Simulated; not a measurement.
# The cost of calculations on C2H2FGaMg

C2H2FGaMg has 7 atoms, and is taken here as neutral and with spin multiplicity 1. A run at the r²SCAN-D4/def2-SVP level (102 basis functions) took 1.7 s, on 2 threads of an Arm Neoverse V2. Every run below took under ten seconds.

Neighbour distances include: Ga–C 2.15 Å, Mg–F 1.74 Å, Mg–C 2.10 Å, C–C 1.32 Å. Single points, run with an electronic-structure code. Each one ran with 2 threads of an Arm Neoverse V2.

| Method | Basis | Energy (hartree) | Wall time | Notes |
| --- | --- | --- | --- | --- |
| r²SCAN-D4 | def2-SVP (102 functions) | −2301.59209 | 1.7 s | no search from other starts |
| HF | STO-3G (44 functions) | −2271.86129 | 1.2 s |  |

No ratio is drawn from the two times, since the runs differ in settings.

The r²SCAN-D4/def2-SVP run was launched with `dft run input.yaml --threads 2 --pin off --max-ram 4350MiB --events-out events.jsonl --progress --plain --runs-dir runs`.

Times are wall-clock times, each measured once on a shared host, where other jobs can slow it. The program was a development build of December 2026, and later builds may differ in speed. Unless noted, its times include a search for a lower state from other starts. The results hold for the settings shown, and need not be converged.
